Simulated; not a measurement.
# Timings for CH4S2Si: r²SCAN and PBE0

CH4S2Si (SMILES C[Si](=S)S) has 8 atoms, and is taken here as neutral and with spin multiplicity 3, which need not be its ground state. A run at the PBE0/def2-TZVPD level (208 basis functions) needed 3.5 min, on 1 thread of an AMD EPYC (Zen 3). Every run below took under five minutes.

Neighbour distances: Si–S 1.95 to 2.12 Å, Si–C 1.86 Å, S–H 1.35 Å, C–H 1.10 Å. Single point, computed with an electronic-structure code. Settings: def2-TZVPD (208 functions); unrestricted. PBE0 took 3.5 min on 1 thread of an AMD EPYC (Zen 3). Result: energy −1125.93029 hartree.

Another geometry was used too. Neighbour distances: Si–S 1.99 to 2.15 Å, Si–C 1.89 Å, S–H 1.32 Å, C–H 1.09 Å. Single point, computed with an electronic-structure code. Settings: def2-SVP (88 functions); unrestricted; no search from other starts. r²SCAN-D4 took 23 s on 1 thread of an AMD EPYC (Zen 3). Result: energy −1125.85829 hartree.

The PBE0/def2-TZVPD run was launched with `dft run input.yaml --threads 1 --pin off --max-ram 2610MiB --events-out events.jsonl --progress --plain --runs-dir runs`.

Times are wall-clock times, each measured once on a host shared with other jobs, which makes it rough. The program was a development build of December 2026, and later builds may differ in speed. Unless noted, its times include a search for a lower state from other starts. The results hold for the settings shown, and need not be converged.
